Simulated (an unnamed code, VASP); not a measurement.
# BeCN2: results and run times by method

The system is a crystal of composition BeCN2. A run at the G₀W₀@PBE level (4 atoms, 6×6×4 k mesh) needed 3.0 min in the unnamed code, on 2 threads of an Intel Xeon Platinum 8259CL (Cascade Lake).

Cell: 4 atoms, space group P3m1, edges of 2.587, 2.587 and 4.368 Å, angles of 90°, 90° and 120°, 6.33 Å³ per atom. Single points, computed with the unnamed code. Settings: no spin polarisation.

| Method | Basis | k mesh | Gap (eV) | Pressure (GPa) | Largest force (eV/Å) | Wall time | Hardware | Notes |
| --- | --- | --- | --- | --- | --- | --- | --- | --- |
| PBE | PAW, 420 eV | 12×12×6 | 2.54 | 4.7 | 0.242 | 1.2 s | 2 threads, Intel Xeon 6975P-C (Granite Rapids) | also forces, stress and bands on a path |
| r²SCAN | PAW, 500 eV | 9×9×4 | 2.95 | 0.0 | 0.001 | 3.2 s | 4 threads, Arm Neoverse N1 | also forces, stress and fields on a grid |
| HSE06 | PAW, 420 eV | 6×6×4 | 3.87 | −5.2 | 0.541 | 13 s | 4 threads, Arm Neoverse N1 | also forces and stress |
| HSE06 | PAW, 420 eV | 9×9×4 | 3.88 | −5.2 | 0.533 | 26 s | 2 threads, Intel Xeon 6975P-C (Granite Rapids) | also forces, stress and bands on a path |
| G₀W₀@HSE06 | PAW, 420 eV | 6×6×4 | 4.43 | – | – | 72 s | 2 threads, Intel Xeon Platinum 8259CL (Cascade Lake) | 95 empty bands; screening to 140 eV; contour deformation |
| G₀W₀@LDA | PAW, 420 eV | 6×6×4 | 4.01 | – | – | 38 s | 2 threads, Intel Xeon Platinum 8259CL (Cascade Lake) | 95 empty bands; screening to 140 eV; contour deformation |
| G₀W₀@PBE | PAW, 420 eV | 6×6×4 | 4.10 | – | – | 3.0 min | 2 threads, Intel Xeon Platinum 8259CL (Cascade Lake) | 174 empty bands; screening to 210 eV; contour deformation |

No ratio to PBE is drawn for the higher levels, since the runs differ in hardware or settings. The 4.43 eV of G₀W₀@HSE06 is a quasiparticle gap; its starting point has 3.87 eV.

Starting cell: 4 atoms, space group P3m1, edges of 2.600, 2.600 and 4.394 Å, angles of 90°, 90° and 120°, 6.43 Å³ per atom. Relaxation of cell and atoms, computed with VASP 6.6.1. Settings: plane waves to 660 eV with PAW (Be, C, N); a 12×12×6 k mesh; no spin polarisation. r²SCAN result: relaxed volume 6.34 Å³/atom, gap 2.86 eV.

The G₀W₀@PBE run was launched with `dft run input.yaml --threads 2 --pin off --max-ram 3686MiB --backend cpu --events-out ev --progress --plain --runs-dir out`.

Each time is the wall time of a single run on a host shared with other jobs, which makes it rough. The times of the unnamed code are those of a development build of December 2026. Gaps are read on the k mesh, which can miss the band edges. Results belong to these settings; their convergence is not shown here.
